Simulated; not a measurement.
How long does CCSD(T) take for C5H8P2Si?

C5H8P2Si (SMILES Cc1pccpc1[SiH3]) has 16 atoms, and is taken here as neutral and with spin multiplicity 1. A run at the CCSD(T)/def2-SVP level (164 basis functions) needed 46 s, on 4 threads of an Arm Neoverse V1. Every run below took under a minute.

Neighbour distances include: C–P 1.74 to 1.76 Å, Si–C 1.90 Å, C–C 1.39 to 1.52 Å, Si–H 1.49 Å. Single points, computed with an electronic-structure code. Hardware for each run: 4 threads of an Arm Neoverse V1.

Method   Basis                       Energy (hartree)  Correlation energy (hartree)  Wall time  Notes
MP2      def2-TZVPP (393 functions)  −1165.69452       −1.23308                      18 s       20 frozen orbitals
CCSD(T)  def2-SVP (164 functions)    −1165.03320       −1.12031                      46 s       20 frozen orbitals

No ratio is drawn from the two times, since the runs differ in settings.

Another geometry was used too. Neighbour distances include: C–P 1.73 to 1.76 Å, Si–C 1.90 Å, C–C 1.37 to 1.51 Å, Si–H 1.46 to 1.47 Å. Single point, computed with an electronic-structure code. Settings: def2-SVP (164 functions); no search from other starts. r²SCAN-D4 took 3.3 s on 4 threads of an Arm Neoverse V1. Result: energy −1166.87770 hartree.

The CCSD(T)/def2-SVP run was launched with:
    dft run input.yaml --threads 4 --pin off --max-ram 7830MiB --events-out events.jsonl --progress --plain --runs-dir runs

Times are wall-clock times, each measured once on a host shared with other jobs, which makes it rough. The times of the program are those of a development build of December 2026. Unless noted, its times include a search for a lower state from other starts. The results hold for the settings shown, and need not be converged.
